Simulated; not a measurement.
The cost of calculations on B26P27

The system is a supercell of composition B26P27 with a charge of −2 per cell. A run at the HSE06 level (53 atoms, 1×1×1 shifted k mesh) needed 3.5 min, on 8 threads of an Arm Neoverse V1, building on an earlier run. Every run below took under five minutes.

Cell: 53 atoms, edges of 9.648 Å, angles of 60°, 11.98 Å³ per atom. Single points with forces, computed with an electronic-structure code. Settings: spin-polarised; total moment held. Each run used 8 threads of an Arm Neoverse V1.

Method  Basis                         k mesh         Gap (eV)  Largest force (eV/Å)  Net moment (μB)  Wall time  Notes
r²SCAN  PAW (an earlier set), 500 eV  2×2×2 shifted  none      0.204                 1.00             86 s
HSE06   PAW (an earlier set), 420 eV  1×1×1 shifted  –         0.740                 –                3.5 min    started from an earlier run; also populations, field gradients and analysis of states

No ratio is drawn from the two times, since the runs differ in settings. At one k point in this cell, the results of HSE06 may be off.

The HSE06 run was launched with:
    dft run input.yaml --threads 8 --pin off --max-ram 18841MiB --backend cpu --events-out ev --progress --plain --runs-dir out

Times are wall-clock times, each measured once on a host shared with other jobs, which makes it rough. The program was a development build of December 2026, and later builds may differ in speed. With spin, its times can include a search for a lower state. The 1×1×1 mesh is coarse, and a denser one would cost more. Results belong to these settings; their convergence is not shown here.
